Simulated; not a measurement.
# C3H2LiNa: results and run times by method

C3H2LiNa has 7 atoms, and is taken here as neutral and with spin multiplicity 1. A run at the r²SCAN-D4/def2-SVP level (76 basis functions) took 1.8 s, on 2 threads of an Intel Xeon at 2.5 GHz (Skylake/Cascade Lake). Every run below took under ten seconds.

Neighbour distances: Na–C 2.17 to 2.55 Å, C–C 1.24 to 1.45 Å, Li–C 2.00 to 2.42 Å, C–H 1.09 Å. Single points, computed with an electronic-structure code. Each run used 2 threads of an Intel Xeon at 2.5 GHz (Skylake/Cascade Lake).

| Method | Basis | Energy (hartree) | Wall time | Notes |
| --- | --- | --- | --- | --- |
| r²SCAN-D4 | def2-SVP (76 functions) | −284.99630 | 1.8 s | no search from other starts |
| HF | STO-3G (31 functions) | −280.45772 | 0.31 s |  |

No cost ratio is given, since the runs differ in settings.

The r²SCAN-D4/def2-SVP run was launched with `dft run input.yaml --threads 2 --pin off --max-ram 4350MiB --events-out events.jsonl --progress --plain --runs-dir runs`.

Each time is the wall time of a single run on a shared host, where other jobs can slow it. The program was a development build of December 2026, and later builds may differ in speed. Unless noted, its times include a search for a lower state from other starts. The results hold for the settings shown, and need not be converged.
